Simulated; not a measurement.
# The cost of calculations on CH5FSi2

CH5FSi2 (SMILES C[SiH][SiH+]F) has 9 atoms, and is taken here with a charge of +1 and with spin multiplicity 2. A run at the CCSD(T)/def2-SVP level (89 basis functions) took 20 s, on 1 thread of an Intel Xeon Platinum 8259CL (Cascade Lake). Every run below took under a minute.

Neighbour distances include: Si–Si 2.25 Å, Si–F 1.59 Å, Si–C 1.86 Å, Si–H 1.47 to 1.48 Å. Single points, run with an electronic-structure code. Settings: unrestricted. Each one ran with 1 thread of an Intel Xeon Platinum 8259CL (Cascade Lake).
- PBE0 (def2-TZVPD, 208 functions; also forces): 20 s; energy −719.36001 hartree
- MP2 (def2-TZVPP, 216 functions; 12 frozen orbitals): 12 s; energy −718.54625 hartree, correlation energy −0.62025 hartree
- CCSD(T) (def2-SVP, 89 functions; 12 frozen orbitals): 20 s; energy −718.08286 hartree, correlation energy −0.54778 hartree

No ratio to PBE0/def2-TZVPD is drawn for MP2/def2-TZVPP or CCSD(T)/def2-SVP, since the runs differ in settings.

Another geometry was used too. Neighbour distances include: Si–Si 2.26 Å, Si–F 1.60 Å, Si–C 1.89 Å, Si–H 1.45 to 1.47 Å. Single point, computed with an electronic-structure code. Settings: def2-SVP (89 functions); unrestricted; no search from other starts. r²SCAN-D4 took 4.2 s on 1 thread of an Intel Xeon Platinum 8259CL (Cascade Lake). Result: energy −719.24209 hartree.

The CCSD(T)/def2-SVP run was launched with `dft run input.yaml --threads 1 --pin off --max-ram 2610MiB --events-out events.jsonl --progress --plain --runs-dir runs`.

Times are wall-clock times, each measured once on a shared host, where other jobs can slow it. The times of the program are those of a development build of December 2026. Unless noted, its times include a search for a lower state from other starts. The results hold for the settings shown, and need not be converged.
